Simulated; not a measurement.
# Timings for AlGe2H5: HF and r²SCAN

AlGe2H5 (SMILES [AlH2-]1[GeH+][GeH2]1) has 8 atoms, and is taken here as neutral and with spin multiplicity 1. A run at the r²SCAN-D4/def2-SVP level (107 basis functions) finished in 1.0 s, on 2 threads of an Intel Xeon 6975P-C (Granite Rapids). Every run below took under ten seconds.

Neighbour distances: Ge–Ge 2.39 Å, Al–Ge 2.52 to 2.63 Å, Ge–H 1.56 to 1.63 Å, Al–H 1.56 to 1.57 Å. Single points, run with an electronic-structure code. Hardware for each run: 2 threads of an Intel Xeon 6975P-C (Granite Rapids).

| Method | Basis | Energy (hartree) | HOMO–LUMO gap (eV) | Wall time | Notes |
| --- | --- | --- | --- | --- | --- |
| r²SCAN-D4 | def2-SVP (107 functions) | −4398.74316 | 2.02 | 1.0 s | no search from other starts |
| HF | STO-3G (50 functions) | −4345.32940 | – | 0.18 s |  |

No ratio is drawn from the two times, since the runs differ in settings.

The r²SCAN-D4/def2-SVP run was launched with `dft run input.yaml --threads 2 --pin off --max-ram 4350MiB --events-out events.jsonl --progress --plain --runs-dir runs`.

Each time is the wall time of a single run on a shared host, where other jobs can slow it. The program was a development build of December 2026, and later builds may differ in speed. Unless noted, its times include a search for a lower state from other starts. Results belong to these settings; their convergence is not shown here.
